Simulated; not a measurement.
# How long does r²SCAN take for PbF3?

The system is a crystal of composition PbF3. A relaxation of cell and atoms at the r²SCAN level (16 atoms, 6×6×4 k mesh) took 7.4 min, on 1 thread of an Arm Neoverse V1.

Starting cell: 16 atoms, space group P4_2/mcm, edges of 5.342, 5.342 and 8.878 Å, angles of 90°, 15.84 Å³ per atom. Relaxations of cell and atoms, computed with an electronic-structure code. Settings: a 6×6×4 k mesh; no spin polarisation. Each run used 1 thread of an Arm Neoverse V1.

| Method | Basis | Relaxed volume (Å³/atom) | Gap (eV) | Wall time | Notes |
| --- | --- | --- | --- | --- | --- |
| PBE | PAW, 420 eV | 16.79 | 1.99 | 12 min | also fields on a grid |
| r²SCAN | PAW, 500 eV | 15.88 | 2.38 | 7.4 min |  |

No cost ratio is given, since the runs differ in settings.

The r²SCAN run was launched with `dft run input.yaml --threads 1 --pin off --max-ram 3072MiB --backend cpu --events-out ev --progress --plain --runs-dir out`.

Each time is the wall time of a single run on a host shared with other jobs, which makes it rough. The times of the program are those of a development build of December 2026. Gaps are read on the k mesh, which can miss the band edges. The results hold for the settings shown, and need not be converged.
